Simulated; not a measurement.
# CdGa63As64H: results and run times by method

The system is a supercell of composition CdGa63As64H with a charge of −1 per cell. A run at the HSE06 level (129 atoms, 1×1×1 k mesh) needed 4.3 min, on one NVIDIA H100 GPU and 4 threads of an AMD EPYC 7R13 (Zen 3), building on an earlier run. Every run below took under five minutes.

Cell: 129 atoms, edges of 16.023 Å, angles of 60°, 22.55 Å³ per atom. Single points with forces, computed with an electronic-structure code. Settings: spin-polarised; total moment held. Each run used one NVIDIA H100 GPU and 4 threads of an AMD EPYC 7R13 (Zen 3).

| Method | Basis | k mesh | Gap (eV) | Largest force (eV/Å) | Net moment (μB) | Wall time | Notes |
| --- | --- | --- | --- | --- | --- | --- | --- |
| PBE | PAW (an earlier set), 420 eV | 1×1×1 | 0.02 | 1.069 | 1.00 | 13 s | started from an earlier run |
| r²SCAN | PAW (an earlier set), 500 eV | 2×2×2 shifted | none | 0.216 | 1.00 | 67 s |  |
| HSE06 | PAW (an earlier set), 420 eV | 1×1×1 | – | 0.947 | – | 4.3 min | started from an earlier run; also populations, field gradients and analysis of states |

No ratio to PBE is drawn for r²SCAN or HSE06, since the runs differ in settings. At one k point in this cell, the results of HSE06 may be off.

Each time is the wall time of a single run on a host shared with other jobs, which makes it rough. Other jobs may have used the GPU too. The program was a development build of December 2026, and later builds may differ in speed. With spin, its times can include a search for a lower state. Gaps lie between the cell's highest filled and lowest empty level on the k mesh. The results hold for the settings shown, and need not be converged.
